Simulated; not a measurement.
# What r²SCANh and PBE0-DH cost for CH5NSi2

CH5NSi2 (SMILES [SiH3][SiH]1C=N1) has 9 atoms, and is taken here as neutral and with spin multiplicity 3, which need not be its ground state. A run at the PBE0-DH/def2-SVPD level (128 basis functions) finished in 9.0 s, on 2 threads of an Arm Neoverse V1. Every run below took under a minute.

Neighbour distances include: Si–Si 2.32 Å, Si–N 1.82 Å, Si–C 1.79 Å, C–N 1.27 Å. Single point, computed with an electronic-structure code. Settings: def2-mTZVP (97 functions); unrestricted. r²SCANh-D3(BJ) took 11 s on 2 threads of an Arm Neoverse V1. Result: energy −674.57834 hartree.

Another geometry was used too. Neighbour distances include: Si–Si 2.29 Å, Si–N 1.78 Å, Si–C 1.84 Å, C–N 1.29 Å. The geometry need not be a minimum. Single point, run with an electronic-structure code. Settings: def2-SVPD (128 functions); unrestricted. PBE0-DH (12 frozen orbitals) took 9.0 s on 2 threads of an Arm Neoverse V1. Result: energy −674.00430 hartree.

The PBE0-DH/def2-SVPD run was launched with `dft run in.yaml --threads 2 --pin off --events-out ev --progress --plain --max-ram 4352MiB`.

Each time is the wall time of a single run on a host shared with other jobs, which makes it rough. The program was a development build of December 2026, and later builds may differ in speed. Unless noted, its times include a search for a lower state from other starts. The results hold for the settings shown, and need not be converged.
